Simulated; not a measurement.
# What r²SCAN and CCSD(T) cost for C5H3N2

C5H3N2 (SMILES N#Cc1cc[n-]c1) has 10 atoms, and is taken here with a charge of −1 and with spin multiplicity 1. A run at the CCSD(T)/def2-SVPD level (164 basis functions) took 44 s, on 4 threads of an Arm Neoverse V1. Every run below took under a minute.

Neighbour distances: C–N 1.18 to 1.38 Å, C–C 1.40 to 1.44 Å, C–H 1.10 Å. Single points, computed with an electronic-structure code. Hardware for each run: 4 threads of an Arm Neoverse V1.

| Method | Basis | Energy (hartree) | Correlation energy (hartree) | HOMO–LUMO gap (eV) | Wall time | Notes |
| --- | --- | --- | --- | --- | --- | --- |
| PBE0 | def2-SVPD (164 functions) | −301.30663 | – | 5.95 | 2.8 s | also forces |
| MP2 | def2-TZVPPD (310 functions) | −301.28394 | −1.19156 | – | 9.0 s | 7 frozen orbitals |
| CCSD(T) | def2-SVPD (164 functions) | −300.84985 | −1.08555 | – | 44 s | 7 frozen orbitals |

No ratio to PBE0/def2-SVPD is drawn for MP2/def2-TZVPPD or CCSD(T)/def2-SVPD, since the runs differ in settings.

Another geometry was used too. Neighbour distances: C–N 1.16 to 1.36 Å, C–C 1.37 to 1.42 Å, C–H 1.08 Å. Single point, run with an electronic-structure code. Settings: def2-SVPD (164 functions); no search from other starts. r²SCAN-D4 took 1.9 s on 4 threads of an Arm Neoverse V1. Result: energy −301.48447 hartree.

The CCSD(T)/def2-SVPD run was launched with `dft run input.yaml --threads 4 --pin off --max-ram 7830MiB --events-out events.jsonl --progress --plain --runs-dir runs`.

Each time is the wall time of a single run on a shared host, where other jobs can slow it. The program was a development build of December 2026, and later builds may differ in speed. Unless noted, its times include a search for a lower state from other starts. The results hold for the settings shown, and need not be converged.
